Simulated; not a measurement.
# Timings for B2H4Br2: HF and r²SCAN

B2H4Br2 has 8 atoms, and is taken here as neutral and with spin multiplicity 1. A run at the r²SCAN-D4/def2-SVP level (112 basis functions) finished in 2.1 s, on 2 threads of an Arm Neoverse V1.

Neighbour distances: B–Br 1.91 to 2.06 Å, B–H 1.17 to 1.35 Å. Single points, computed with an electronic-structure code. Each one ran with 2 threads of an Arm Neoverse V1.

| Method | Basis | Energy (hartree) | HOMO–LUMO gap (eV) | Wall time | Notes |
| --- | --- | --- | --- | --- | --- |
| r²SCAN-D4 | def2-SVP (112 functions) | −5199.73557 | 6.19 | 2.1 s | no search from other starts |
| HF | STO-3G (50 functions) | −5140.44108 | – | 0.26 s |  |

No ratio is drawn from the two times, since the runs differ in settings.

The r²SCAN-D4/def2-SVP run was launched with `dft run input.yaml --threads 2 --pin off --max-ram 5220MiB --events-out events.jsonl --progress --plain --runs-dir runs`.

Times are wall-clock times, each measured once on a host shared with other jobs, which makes it rough. The times of the program are those of a development build of December 2026. Unless noted, its times include a search for a lower state from other starts. Results belong to these settings; their convergence is not shown here.
